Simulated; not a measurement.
# How long does CCSD(T) take for CH9AsBGaSi?

CH9AsBGaSi has 14 atoms, and is taken here with a charge of +1 and with spin multiplicity 2. A run at the CCSD(T)/def2-TZVPP level (326 basis functions) took 2.7 min, on one NVIDIA H100 GPU and 2 threads of an AMD EPYC 7R13 (Zen 3). Every run below took under five minutes.

Neighbour distances include: Ga–As 2.84 Å, Ga–Si 2.71 Å, B–As 2.05 Å, Ga–B 2.22 Å. Single points, run with an electronic-structure code. Settings: unrestricted. Each run used one NVIDIA H100 GPU and 2 threads of an AMD EPYC 7R13 (Zen 3).

| Method | Basis | Energy (hartree) | Correlation energy (hartree) | Wall time | Notes |
| --- | --- | --- | --- | --- | --- |
| PBE-D4 | def2-TZVPP (326 functions) | −4517.43067 | – | 9.0 s |  |
| r²SCAN-D4 | def2-TZVPP (326 functions) | −4518.21892 | – | 11 s |  |
| B3LYP-D4 | def2-TZVPP (326 functions) | −4518.44459 | – | 9.0 s |  |
| PBE0-D4 | def2-TZVPP (326 functions) | −4517.57769 | – | 16 s |  |
| ωB97M-V | def2-TZVPP (326 functions) | −4517.98706 | – | 22 s |  |
| B2PLYP | def2-TZVPP (326 functions) | −4517.36152 | – | 13 s | 25 frozen orbitals |
| MP2 | def2-QZVPP (632 functions) | −4515.44353 | −1.45814 | 33 s | 25 frozen orbitals |
| CCSD(T) | def2-TZVPP (326 functions) | −4514.88430 | −0.99660 | 2.7 min | 25 frozen orbitals |

No ratio to PBE-D4/def2-TZVPP is drawn for the higher levels, because of different settings or searches for a lower state.

The CCSD(T)/def2-TZVPP run was launched with `dft run in.yaml --threads 2 --pin off --events-out ev --progress --plain --max-ram 32768MiB --backend cuda --devices 0, --max-vram 18GiB`.

Times are wall-clock times, each measured once on a shared host, where other jobs can slow it. Other jobs may have used the GPU too. The program was a development build of December 2026, and later builds may differ in speed. Unless noted, its times include a search for a lower state from other starts. Results belong to these settings; their convergence is not shown here.
